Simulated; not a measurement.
# Timings for CO2Pd: PBE, B2PLYP and more

CO2Pd has 4 atoms, and is taken here as neutral and with spin multiplicity 3, which need not be its ground state. A run at the B2PLYP/def2-TZVPPD level needed 29 s, on 4 threads of an AMD EPYC 9R14 (Zen 4).

Neighbour distances: Pd–C 1.96 Å, C–O 1.22 Å. Single points, run with an electronic-structure code. Settings: def2-TZVPPD; unrestricted; core potential. Hardware for each run: 4 threads of an AMD EPYC 9R14 (Zen 4).

| Method | Energy (hartree) | Wall time | Notes |
| --- | --- | --- | --- |
| PBE-D4 | −316.33253 | 13 s |  |
| r²SCAN-D4 | −316.44766 | 37 s |  |
| B3LYP-D4 | −316.53520 | 11 s |  |
| PBE0-D4 | −316.27266 | 14 s |  |
| ωB97M-V | −316.34885 | 55 s |  |
| B2PLYP | −316.26836 | 29 s | 3 frozen orbitals |

No ratio to PBE-D4 is drawn for the higher levels, because of searches for a lower state.

The B2PLYP run was launched with `dft run input.yaml --threads 4 --pin off --max-ram 10240MiB --backend cpu --events-out ev --progress --plain --runs-dir out`.

Times are wall-clock times, each measured once on a shared host, where other jobs can slow it. The program was a development build of December 2026, and later builds may differ in speed. Unless noted, its times include a search for a lower state from other starts. Results belong to these settings; their convergence is not shown here.
